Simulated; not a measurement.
What LDA and CCSD(T) cost for Si2NH7O

Si2NH7O (SMILES N[SiH](O)[SiH3]) has 11 atoms, and is taken here as neutral and with spin multiplicity 1. A run at the CCSD(T)/def2-TZVPP level (244 basis functions) finished in 26 s, on 4 threads of an Intel Xeon 6975P-C (Granite Rapids). Every run below took under a minute.

Neighbour distances include: Si–Si 2.34 Å, Si–O 1.65 Å, Si–N 1.71 Å, Si–H 1.49 Å. Single points, computed with an electronic-structure code. Hardware for each run: 4 threads of an Intel Xeon 6975P-C (Granite Rapids).

Method      Basis                       Energy (hartree)  Correlation energy (hartree)  HOMO–LUMO gap (eV)  Dipole (D)  Wall time  Notes
LDA         def2-TZVPP (244 functions)  −709.96731        –                             5.33                –           0.65 s
revPBE-D4   def2-TZVPP (244 functions)  −713.17803        –                             5.38                –           0.95 s
B97M-V      def2-TZVPP (244 functions)  −713.14307        –                             5.81                –           3.0 s
r²SCAN-D4   def2-TZVPP (244 functions)  −713.20313        –                             5.99                2.58        1.9 s      also forces
HSE06-D4    def2-TZVPP (244 functions)  −712.91747        –                             6.73                –           1.4 s
PBE0-D4     def2-TZVPP (244 functions)  −712.93791        –                             7.51                –           1.3 s
r²SCAN0-D4  def2-TZVPP (244 functions)  −713.17871        –                             7.92                –           2.0 s
PBE-QIDH    def2-TZVPP (244 functions)  −712.74630        –                             –                   –           2.4 s      12 frozen orbitals
MP2         def2-QZVPP (464 functions)  −712.20238        −0.76324                      –                   –           9.0 s      12 frozen orbitals
RPA@PBE     def2-TZVPP (244 functions)  −712.56295        −1.20505                      –                   –           2.3 s      12 frozen orbitals
CCSD(T)     def2-TZVPP (244 functions)  −712.19510        −0.78107                      –                   –           26 s       12 frozen orbitals

At the same numerical settings on the same kind of machine, PBE-QIDH/def2-TZVPP took about 0.80 times as long as B97M-V/def2-TZVPP, RPA@PBE/def2-TZVPP about 0.77 times and CCSD(T)/def2-TZVPP about 8.5 times. A ratio under one can come from fewer iterations or a quieter host. No ratio to B97M-V/def2-TZVPP is drawn for MP2/def2-QZVPP, since the runs differ in settings.

The CCSD(T)/def2-TZVPP run was launched with:
    dft run in.yaml --threads 4 --pin off --events-out ev --progress --plain --max-ram 10444MiB

Times are wall-clock times, each measured once on a host shared with other jobs, which makes it rough. The program was a development build of December 2026, and later builds may differ in speed. Unless noted, its times include a search for a lower state from other starts. The results hold for the settings shown, and need not be converged.
